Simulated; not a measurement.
# Cu2Te at 2 levels of theory: results, times and hardware

The system is a crystal of composition Cu2Te. A relaxation of cell and atoms at the r²SCAN level (6 atoms, 6×6×6 k mesh) took 4.1 min, on 1 thread of an Arm Neoverse N1. Every run below took under five minutes.

Starting cell: 6 atoms, space group Pn-3m, edges of 5.510 Å, angles of 90°, 27.89 Å³ per atom. Relaxation of cell and atoms, run with an electronic-structure code. Settings: plane waves to 500 eV with PAW; a 6×6×6 k mesh; no spin polarisation. r²SCAN took 4.1 min on 1 thread of an Arm Neoverse N1. Result: relaxed volume 29.02 Å³/atom, gap 2.25 eV.

Starting cell: 6 atoms, space group Pn-3m, edges of 4.813 Å, angles of 90°, 18.58 Å³ per atom. Relaxation of cell and atoms, computed with an electronic-structure code. Settings: plane waves to 420 eV with PAW; a 4×4×4 k mesh; no spin polarisation. PBEsol took 63 s on 1 thread of an Arm Neoverse V1. Result: relaxed volume 28.41 Å³/atom, gap 1.99 eV.

The r²SCAN run was launched with `dft run input.yaml --threads 1 --pin off --max-ram 2560MiB --backend cpu --events-out ev --progress --plain --runs-dir out`.

Each time is the wall time of a single run on a host shared with other jobs, which makes it rough. The times of the program are those of a development build of December 2026. Gaps are read on the k mesh, which can miss the band edges. The results hold for the settings shown, and need not be converged.
